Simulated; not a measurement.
# Li4Si: results and run times by method

Li4Si has 5 atoms, and is taken here as neutral and with spin multiplicity 3, which need not be its ground state. A run at the CCSD(T)/def2-TZVPP level (118 basis functions) took 12 s, on 4 threads of an Arm Neoverse V1, building on an earlier run. Every run below took under a minute.

Neighbour distances: Li–Si 2.45 to 2.51 Å, Li–Li 2.74 Å. Single points, computed with an electronic-structure code. Settings: unrestricted. Each run used 4 threads of an Arm Neoverse V1.

| Method | Basis | Energy (hartree) | Correlation energy (hartree) | Wall time | Notes |
| --- | --- | --- | --- | --- | --- |
| LDA | def2-TZVP (93 functions) | −317.84092 | – | 0.65 s | no search from other starts; started from an earlier run |
| PBE-D4 | def2-TZVP (93 functions) | −319.30508 | – | 1.1 s | no search from other starts; started from an earlier run |
| B97M-V | def2-TZVP (93 functions) | −319.56024 | – | 4.6 s | no search from other starts; started from an earlier run |
| r²SCAN-D4 | def2-TZVP (93 functions) | −319.49166 | – | 3.0 s | no search from other starts; started from an earlier run |
| HF | STO-3G (29 functions) | −314.96097 | – | 0.15 s | no search from other starts |
| PBE0-D4 | def2-TZVP (93 functions) | −319.34315 | – | 3.8 s | started from an earlier run |
| ωB97M-V | def2-TZVP (93 functions) | −319.46948 | – | 12 s | no search from other starts; started from an earlier run |
| PBE-QIDH | def2-TZVP (93 functions) | −319.25629 | – | 2.4 s | 5 frozen orbitals; no search from other starts; started from an earlier run |
| MP2 | def2-TZVP (93 functions) | −318.95752 | −0.26669 | 0.55 s | 5 frozen orbitals; no search from other starts; started from an earlier run |
| RPA@PBE | def2-TZVP (93 functions) | −319.21869 | −0.55121 | 1.6 s | 5 frozen orbitals; no search from other starts; started from an earlier run |
| CCSD(T) | def2-TZVPP (118 functions) | −319.01856 | −0.32621 | 12 s | 5 frozen orbitals; no search from other starts; started from an earlier run |

No ratio to PBE-D4/def2-TZVP is drawn for the higher levels, because of different settings or a start from an earlier run. ⟨S²⟩ of the unrestricted determinant reaches 2.42, against 2.00 for a pure spin state.

The CCSD(T)/def2-TZVPP run was launched with `dft run in.yaml --threads 4 --pin off --events-out ev --progress --plain --max-ram 3916MiB`.

Times are wall-clock times, each measured once on a host shared with other jobs, which makes it rough. The program was a development build of December 2026, and later builds may differ in speed. Unless noted, its times include a search for a lower state from other starts. Results belong to these settings; their convergence is not shown here.
